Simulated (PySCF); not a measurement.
# The cost of calculations on C3H5CuF

C3H5CuF has 10 atoms, and is taken here with a charge of +1 and with spin multiplicity 1. A run at the ωB97X-D3(BJ)/def2-TZVP level (199 basis functions) took 21 s in PySCF, on 1 thread of an Arm Neoverse N1. Every run below took under a minute.

Neighbour distances: Cu–C 2.09 to 2.19 Å, C–F 1.39 Å, C–C 1.37 to 1.50 Å, C–H 1.09 to 1.10 Å. Single points, run with PySCF 2.14.0 (with in-house routines). Settings: def2-TZVP (199 functions); density fitting. Hardware for each run: 1 thread of an Arm Neoverse N1.

| Method | Energy (hartree) | HOMO–LUMO gap (eV) | Wall time |
| --- | --- | --- | --- |
| BP86-D3(BJ) | −1857.76590 | 3.19 | 42 s |
| ωB97X-D3(BJ) | −1857.53863 | 10.49 | 21 s |

On like hardware and at like settings, ωB97X-D3(BJ) took about 0.51 times as long as BP86-D3(BJ). A ratio under one can come from fewer iterations or a quieter host.

Times are wall-clock times, each measured once on a host shared with other jobs, which makes it rough. The results hold for the settings shown, and need not be converged.
